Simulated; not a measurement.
# In9Sb9: results and run times by method

In9Sb9 has 18 atoms, and is taken here as neutral and with spin multiplicity 1. A run at the RPA@PBE/def2-SVP level (468 basis functions) took 20 s, on one NVIDIA H100 GPU and 2 threads of an AMD EPYC 7R13 (Zen 3), building on an earlier run. Every run below took under a minute.

Neighbour distances: Sb–Sb 2.89 to 2.90 Å, In–Sb 2.80 to 3.45 Å, In–In 3.22 to 3.50 Å. Single points, run with an electronic-structure code. Settings: def2-SVP (468 functions); no search from other starts; core potential; started from an earlier run. Each run used one NVIDIA H100 GPU and 2 threads of an AMD EPYC 7R13 (Zen 3).

| Method | Energy (hartree) | Correlation energy (hartree) | HOMO–LUMO gap (eV) | Dipole (D) | Wall time | Notes |
| --- | --- | --- | --- | --- | --- | --- |
| PBE-D4 | −3874.37458 | – | 0.63 | 1.81 | 6.0 s | density fitting; also forces |
| r²SCAN-D4 | −3875.76967 | – | 0.72 | – | 6.0 s | density fitting |
| PBE0-D4 | −3874.42546 | – | 1.56 | – | 5.5 s | density fitting |
| MP2 | −3858.71691 | −1.91995 | – | – | 14 s | 72 frozen orbitals |
| RPA@PBE | −3859.45336 | −2.94186 | – | – | 20 s | 72 frozen orbitals |

No ratio to PBE-D4 is drawn for the higher levels, since the runs differ in settings.

The RPA@PBE run was launched with `dft run in.yaml --threads 2 --pin off --events-out ev --progress --plain --max-ram 32768MiB --backend cuda --devices 0, --max-vram 18GiB`.

Times are wall-clock times, each measured once on a shared host, where other jobs can slow it. Other jobs may have used the GPU too. The times of the program are those of a development build of December 2026. The results hold for the settings shown, and need not be converged.
